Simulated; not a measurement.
The cost of calculations on CH7BGeSi

CH7BGeSi (SMILES CB[SiH]=[GeH2]) has 11 atoms, and is taken here as neutral and with spin multiplicity 1. A run at the r²SCAN-D4/def2-SVP level (113 basis functions) needed 1.1 s, on 2 threads of an Intel Xeon 6975P-C (Granite Rapids). Every run below took under ten seconds.

Neighbour distances include: Ge–Si 2.37 Å, B–Si 1.92 Å, B–C 1.58 Å, Ge–H 1.61 to 1.62 Å. Single points, computed with an electronic-structure code. Hardware for each run: 2 threads of an Intel Xeon 6975P-C (Granite Rapids).

Method     Basis                     Energy (hartree)  HOMO–LUMO gap (eV)  Wall time  Notes
r²SCAN-D4  def2-SVP (113 functions)  −2433.09026       1.94                1.1 s      no search from other starts
HF         STO-3G (44 functions)     −2403.08079       –                   0.20 s

No ratio is drawn from the two times, since the runs differ in settings.

The r²SCAN-D4/def2-SVP run was launched with:
    dft run input.yaml --threads 2 --pin off --max-ram 4350MiB --events-out events.jsonl --progress --plain --runs-dir runs

Times are wall-clock times, each measured once on a shared host, where other jobs can slow it. The program was a development build of December 2026, and later builds may differ in speed. Unless noted, its times include a search for a lower state from other starts. Results belong to these settings; their convergence is not shown here.
